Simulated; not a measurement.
# K3Pb at 2 levels of theory: results, times and hardware

The system is a crystal of composition K3Pb. A relaxation of cell and atoms at the r²SCAN level (8 atoms, 6×6×6 k mesh) needed 2.0 min, on 1 thread of an Intel Xeon 6975P-C (Granite Rapids). Every run below took under five minutes.

Starting cell: 8 atoms, space group Pm-3n, edges of 6.633 Å, angles of 90°, 36.48 Å³ per atom. Relaxations of cell and atoms, run with an electronic-structure code. Settings: a 6×6×6 k mesh; no spin polarisation.
- PBE (plane waves to 420 eV with PAW): 2.7 min on 1 thread of an Intel Xeon Platinum 8259CL (Cascade Lake); relaxed volume 46.62 Å³/atom, no gap
- r²SCAN (plane waves to 500 eV with PAW): 2.0 min on 1 thread of an Intel Xeon 6975P-C (Granite Rapids); relaxed volume 44.59 Å³/atom, no gap

No ratio is drawn from the two times, since the runs differ in hardware and settings.

The r²SCAN run was launched with `dft run input.yaml --threads 1 --pin off --max-ram 2560MiB --backend cpu --events-out ev --progress --plain --runs-dir out`.

Each time is the wall time of a single run on a shared host, where other jobs can slow it. The program was a development build of December 2026, and later builds may differ in speed. The results hold for the settings shown, and need not be converged.
